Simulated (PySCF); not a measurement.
# Timings for C3H7N2: PBE0 and B3LYP

C3H7N2 (SMILES NC=CC=[NH2+]) has 12 atoms, and is taken here with a charge of +1 and with spin multiplicity 1. An NMR calculation at the B3LYP/pcSseg-2 level (278 basis functions) finished in 23 s in PySCF, on 1 thread of an Arm Neoverse V2.

Neighbour distances: C–N 1.31 Å, C–C 1.39 Å, N–H 1.01 to 1.02 Å, C–H 1.09 to 1.10 Å. NMR calculations, computed with PySCF 2.14.0 (with in-house routines). Settings: density fitting. Each run used 1 thread of an Arm Neoverse V2.
- B3LYP (pcSseg-2, 278 functions): 23 s; mean C shielding 28.2 ppm, mean H shielding 24.90 ppm, HOMO–LUMO gap 5.01 eV
- PBE0 (pcSseg-1, 120 functions; also field gradients and fields on a grid): 9.1 s; mean C shielding 37.7 ppm, mean H shielding 24.86 ppm, HOMO–LUMO gap 5.42 eV

No ratio is drawn from the two times, since the runs differ in settings.

Times are wall-clock times, each measured once on a host shared with other jobs, which makes it rough. Results belong to these settings; their convergence is not shown here.
